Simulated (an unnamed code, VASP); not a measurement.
# Timings for Ca3Be: PBE and r²SCAN

The system is a crystal of composition Ca3Be. A relaxation of cell and atoms at the r²SCAN level (4 atoms, 6×6×6 k mesh) needed 11 min in VASP, with 1 MPI rank on an Intel Xeon.

Starting cell: 4 atoms, space group Fm-3m, edges of 5.525 Å, angles of 60°, 29.82 Å³ per atom. Relaxation of cell and atoms, run with VASP 6.6.1. Settings: plane waves to 660 eV with PAW (Be, Ca_sv); a 6×6×6 k mesh; no spin polarisation. r²SCAN took 11 min with 1 MPI rank on an Intel Xeon. Result: relaxed volume 30.09 Å³/atom, no gap.

The time of r²SCAN includes a first relaxation with PBE, which took 58 s.

Starting cell: 4 atoms, space group Fm-3m, edges of 4.808 Å, angles of 60°, 19.65 Å³ per atom. Relaxation of cell and atoms, run with the unnamed code. Settings: plane waves to 420 eV with PAW; a 4×4×4 k mesh; no spin polarisation; PBE. Result: relaxed volume 29.11 Å³/atom, no gap.

Each step of the r²SCAN run was launched with `mpirun -np 1 vasp_std > vasp.out`.

Each time is the wall time of a single run on a shared host, where other jobs can slow it. Results belong to these settings; their convergence is not shown here.
